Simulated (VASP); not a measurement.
# Timings for CaMg2: LDA, r²SCAN and more

The system is a crystal of composition CaMg2. A run at the r²SCAN level (6 atoms, 9×9×2 k mesh) took 6.2 min in VASP, with 1 MPI rank on an AMD EPYC (Zen 5). Every run below took under ten minutes.

Cell: 6 atoms, space group P-6m2, edges of 3.483, 3.483 and 16.686 Å, angles of 90°, 90° and 120°, 29.22 Å³ per atom. Single points with forces and stress, run with VASP 6.6.1. Settings: no spin polarisation.

| Method | Basis | k mesh | Gap (eV) | Pressure (GPa) | Largest force (eV/Å) | Wall time | Hardware | Notes |
| --- | --- | --- | --- | --- | --- | --- | --- | --- |
| LDA | PAW (Ca_sv, Mg), 600 eV | 8×8×2 | none | −2.1 | 0.014 | 2.0 min | 1 MPI rank, Intel Xeon Platinum 8488C (Sapphire Rapids) |  |
| PBEsol | PAW (Ca_sv, Mg), 600 eV | 8×8×2 | none | −0.7 | 0.030 | 92 s | 1 MPI rank, Intel Xeon | also fields on a grid |
| r²SCAN | PAW (Ca_sv, Mg), 660 eV | 9×9×2 | none | −0.2 | 0.068 | 6.2 min | 1 MPI rank, AMD EPYC (Zen 5) | also fields on a grid |

No ratio to LDA is drawn for r²SCAN, since the runs differ in hardware and settings. The time of r²SCAN includes a first step with PBE, which took 94 s.

Each step of the r²SCAN run was launched with `mpirun -np 1 vasp_std > vasp.out`.

Times are wall-clock times, each measured once on a host shared with other jobs, which makes it rough. The results hold for the settings shown, and need not be converged.
